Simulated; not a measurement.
# C2H5B at 11 levels of theory: results, times and hardware

C2H5B has 8 atoms, and is taken here as neutral and with spin multiplicity 1. A run at the CCSD(T)/def2-TZVPP level (163 basis functions) took 13 s, on 4 threads of an Intel Xeon at 2.5 GHz. Every run below took under a minute.

Neighbour distances: B–C 1.38 to 1.52 Å, C–H 1.09 to 1.10 Å. The geometry need not be a minimum. Single points, run with an electronic-structure code. Each run used 4 threads of an Intel Xeon at 2.5 GHz.

| Method | Basis | Energy (hartree) | Correlation energy (hartree) | HOMO–LUMO gap (eV) | Wall time | Notes |
| --- | --- | --- | --- | --- | --- | --- |
| LDA | def2-TZVPP (163 functions) | −103.00682 | – | – | 1.3 s |  |
| PBE-D4 | def2-TZVPP (163 functions) | −103.90248 | – | – | 1.8 s |  |
| B97M-V | def2-TZVPP (163 functions) | −104.07498 | – | – | 4.3 s |  |
| r²SCAN-D4 | def2-TZVPP (163 functions) | −103.98831 | – | – | 2.8 s |  |
| B3LYP-D4 | def2-TZVPP (163 functions) | −104.07757 | – | – | 1.8 s |  |
| PBE0-D4 | def2-TZVPP (163 functions) | −103.92137 | – | 5.51 | 2.0 s |  |
| ωB97M-V | def2-TZVPP (163 functions) | −103.99593 | – | – | 4.7 s |  |
| B2PLYP | def2-TZVPP (163 functions) | −103.95336 | – | – | 3.1 s | 3 frozen orbitals |
| MP2 | def2-QZVPP (321 functions) | −103.78533 | −0.46035 | – | 11 s | 3 frozen orbitals |
| RPA@PBE | def2-TZVPP (163 functions) | −104.04629 | −0.75189 | – | 4.0 s | 3 frozen orbitals |
| CCSD(T) | def2-TZVPP (163 functions) | −103.80586 | −0.48580 | – | 13 s | 3 frozen orbitals |

At the same numerical settings on the same kind of machine, B2PLYP/def2-TZVPP took about 1.7 times as long as PBE-D4/def2-TZVPP, RPA@PBE/def2-TZVPP about 2.2 times and CCSD(T)/def2-TZVPP about 7.1 times. No ratio to PBE-D4/def2-TZVPP is drawn for MP2/def2-QZVPP, since the runs differ in settings.

The CCSD(T)/def2-TZVPP run was launched with `dft run in.yaml --threads 4 --pin off --events-out ev --progress --plain --max-ram 9574MiB`.

Times are wall-clock times, each measured once on a shared host, where other jobs can slow it. The program was a development build of December 2026, and later builds may differ in speed. Unless noted, its times include a search for a lower state from other starts. Results belong to these settings; their convergence is not shown here.
